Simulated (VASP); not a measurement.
# Mn3SbN at 2 levels of theory: results, times and hardware

The system is a crystal of composition Mn3SbN. A run at the r²SCAN level (5 atoms, 6×6×6 k mesh) took 8.7 min in VASP, with 1 MPI rank on an Intel Xeon.

Cell: 5 atoms, space group Pm-3m, edges of 3.913 Å, angles of 90°, 11.98 Å³ per atom. Single points with populations, computed with VASP 6.6.1. Settings: spin-polarised.

| Method | Basis | k mesh | Gap (eV) | Pressure (GPa) | Net moment (μB) | Wall time | Hardware |
| --- | --- | --- | --- | --- | --- | --- | --- |
| PBE | PAW (Mn_pv, N, Sb), 600 eV | 7×7×7 | none | −0.7 | 4.46 | 68 s | 1 MPI rank, Intel Xeon Platinum 8375C (Ice Lake) |
| r²SCAN | PAW (Mn_pv, N, Sb), 660 eV | 6×6×6 | none | 19.7 | 8.84 | 8.7 min | 1 MPI rank, Intel Xeon |

No ratio is drawn from the two times, since the runs differ in hardware and settings. The time of r²SCAN includes a first step with PBE, which took 85 s.

Starting cell: 5 atoms, space group Pm-3m, edges of 4.158 Å, angles of 90°, 14.37 Å³ per atom. Relaxation of cell and atoms, run with VASP 6.6.1. Further output: populations. Settings: plane waves to 660 eV with PAW (Mn_pv, N, Sb); an 8×8×8 k mesh; spin-polarised. r²SCAN took 35 min with 4 MPI ranks on an Intel Xeon Platinum 8259CL (Cascade Lake). Result: relaxed volume 14.57 Å³/atom, no gap, net moment 11.68 μB.

The time of r²SCAN includes a first relaxation with PBE, which took 19 min.

Each step of the r²SCAN (single point) run was launched with `mpirun -np 1 vasp_std > vasp.out`.

Each time is the wall time of a single run on a shared host, where other jobs can slow it. The results hold for the settings shown, and need not be converged.
